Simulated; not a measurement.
How long does r²SCAN take for TiN2H4Cl2?

TiN2H4Cl2 has 9 atoms, and is taken here as neutral and with spin multiplicity 1. A run at the r²SCAN-D4/def2-SVP level (115 basis functions) took 3.9 s, on 2 threads of an Arm Neoverse V2.

Neighbour distances include: Ti–Cl 2.18 to 2.40 Å, Ti–N 1.92 to 2.81 Å, N–Cl 2.00 Å, N–N 1.29 Å. Single points, run with an electronic-structure code. Each one ran with 2 threads of an Arm Neoverse V2.

Method     Basis                     Energy (hartree)  HOMO–LUMO gap (eV)  Wall time  Notes
r²SCAN-D4  def2-SVP (115 functions)  −1881.14329       3.03                3.9 s      no search from other starts
HF         STO-3G (50 functions)     −1858.86058       –                   0.38 s

No cost ratio is given, since the runs differ in settings.

The r²SCAN-D4/def2-SVP run was launched with:
    dft run input.yaml --threads 2 --pin off --max-ram 5220MiB --events-out events.jsonl --progress --plain --runs-dir runs

Times are wall-clock times, each measured once on a host shared with other jobs, which makes it rough. The program was a development build of December 2026, and later builds may differ in speed. Unless noted, its times include a search for a lower state from other starts. Results belong to these settings; their convergence is not shown here.
